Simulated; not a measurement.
# What PBEsol and HSE06 cost for NbAl11P12

The system is a supercell of composition NbAl11P12 with a charge of +1 per cell. A run at the HSE06 level (24 atoms, 1×1×1 shifted k mesh) needed 12 s, on one NVIDIA H100 GPU and 4 threads of an AMD EPYC 7R13 (Zen 3). Every run below took under a minute.

Cell: 24 atoms, edges of 7.736, 7.736 and 11.604 Å, angles of 60°, 20.46 Å³ per atom. Single point with forces, populations and analysis of states, computed with an electronic-structure code. Settings: plane waves to 420 eV with PAW; a 1×1×1 shifted k mesh; spin-polarised; symmetry off. HSE06 took 12 s on one NVIDIA H100 GPU and 4 threads of an AMD EPYC 7R13 (Zen 3). Result: largest force 0.290 eV/Å.

At one k point in this cell, the results of HSE06 may be off.

Starting cell: 24 atoms, edges of 7.736, 7.736 and 11.604 Å, angles of 60°, 20.46 Å³ per atom. Its atoms' positions may differ from those above. Relaxation of the atoms, run with an electronic-structure code. Further output: populations. Settings: plane waves to 420 eV with PAW; a 1×1×1 shifted k mesh; spin-polarised; symmetry off. PBEsol took 6.2 s on one NVIDIA H100 GPU and 4 threads of an AMD EPYC 7R13 (Zen 3). Result: gap 0.30 eV, net moment 1.00 μB.

The HSE06 run was launched with `dft run in.yaml --threads 4 --pin off --max-ram 42750MiB --runs-dir r --events-out ev --progress --plain --backend cuda --devices 0, --max-vram 37GiB`.

Times are wall-clock times, each measured once on a host shared with other jobs, which makes it rough. Other jobs may have used the GPU too. The times of the program are those of a development build of December 2026. With spin, its times can include a search for a lower state. Gaps lie between the cell's highest filled and lowest empty level on the k mesh. The 1×1×1 mesh is coarse, and a denser one would cost more. Results belong to these settings; their convergence is not shown here.
